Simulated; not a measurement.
# The cost of calculations on Ge19PH36

Ge19PH36 has 56 atoms, and is taken here with a charge of −1 and with spin multiplicity 1. A run at the PBE0-D4/def2-TZVP level (1165 basis functions) needed 9.5 s, on one NVIDIA H100 GPU and 11 threads of an AMD EPYC 7R13 (Zen 3).

Neighbour distances: Ge–Ge 2.44 to 2.46 Å, Ge–P 2.36 Å, Ge–H 1.55 to 1.57 Å, P–H 1.44 Å. Single points, computed with an electronic-structure code. Settings: def2-TZVP (1165 functions); no search from other starts; density fitting. Hardware for each run: one NVIDIA H100 GPU and 11 threads of an AMD EPYC 7R13 (Zen 3).

| Method | Energy (hartree) | HOMO–LUMO gap (eV) | Wall time | Notes |
| --- | --- | --- | --- | --- |
| PBE-D4 | −39820.29202 | 0.88 | 5.5 s | started from an earlier run |
| PBE0-D4 | −39821.38407 | 2.20 | 9.5 s |  |
| r²SCAN0-D4 | −39825.89722 | 2.34 | 12 s | started from an earlier run |

No ratio to PBE-D4 is drawn for PBE0-D4 or r²SCAN0-D4, because of different settings or a start from an earlier run.

The PBE0-D4 run was launched with `dft run in.yaml --threads 11 --pin off --events-out ev --progress --plain --max-ram 110592MiB --backend cuda --devices 0, --max-vram 75GiB`.

Each time is the wall time of a single run on a shared host, where other jobs can slow it. The program was a development build of December 2026, and later builds may differ in speed. Results belong to these settings; their convergence is not shown here.
